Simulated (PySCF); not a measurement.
# C6H11O2 at 2 levels of theory: results, times and hardware

C6H11O2 (SMILES C=C(C)COC(C)[O-]) has 19 atoms, and is taken here with a charge of −1 and with spin multiplicity 1. An NMR calculation at the PBE0/pcSseg-1 level (191 basis functions) needed 22 s in PySCF, on 1 thread of an AMD EPYC 7R43 (Zen 3).

Neighbour distances: C–O 1.28 to 1.58 Å, C–C 1.34 to 1.54 Å, C–H 1.09 to 1.13 Å. NMR calculation, run with PySCF 2.14.0 (with in-house routines). Settings: pcSseg-1 (191 functions); density fitting. PBE0 took 22 s on 1 thread of an AMD EPYC 7R43 (Zen 3). Result: mean C shielding 99.7 ppm, mean H shielding 28.43 ppm, HOMO–LUMO gap 4.47 eV.

The geometry is the same as above. Single point, computed with PySCF 2.14.0 (with in-house routines). Settings: ma-def2-SVP (199 functions); density fitting. ωB97X-D3(BJ) took 11 s on 1 thread of an AMD EPYC 7R43 (Zen 3). Result: energy −385.58276 hartree, HOMO–LUMO gap 7.43 eV.

Each time is the wall time of a single run on a shared host, where other jobs can slow it. Results belong to these settings; their convergence is not shown here.
